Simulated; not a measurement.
# The cost of calculations on InSiHOBrF

InSiHOBrF has 6 atoms, and is taken here as neutral and with spin multiplicity 1. A run at the r²SCAN-D4/def2-SVP level (109 basis functions) needed 2.6 s, on 2 threads of an Arm Neoverse V2. Every run below took under ten seconds.

Neighbour distances include: In–Br 2.93 Å, In–O 2.32 Å, Si–Br 2.36 Å, Si–F 1.60 Å. Single points, computed with an electronic-structure code. Hardware for each run: 2 threads of an Arm Neoverse V2.
- r²SCAN-D4 (def2-SVP, 109 functions; no search from other starts; core potential): 2.6 s; energy −3229.07240 hartree
- HF (STO-3G, 65 functions): 0.58 s; energy −8685.68079 hartree

No cost ratio is given, since the runs differ in settings.

The r²SCAN-D4/def2-SVP run was launched with `dft run input.yaml --threads 2 --pin off --max-ram 4350MiB --events-out events.jsonl --progress --plain --runs-dir runs`.

Times are wall-clock times, each measured once on a host shared with other jobs, which makes it rough. The program was a development build of December 2026, and later builds may differ in speed. Unless noted, its times include a search for a lower state from other starts. The results hold for the settings shown, and need not be converged.
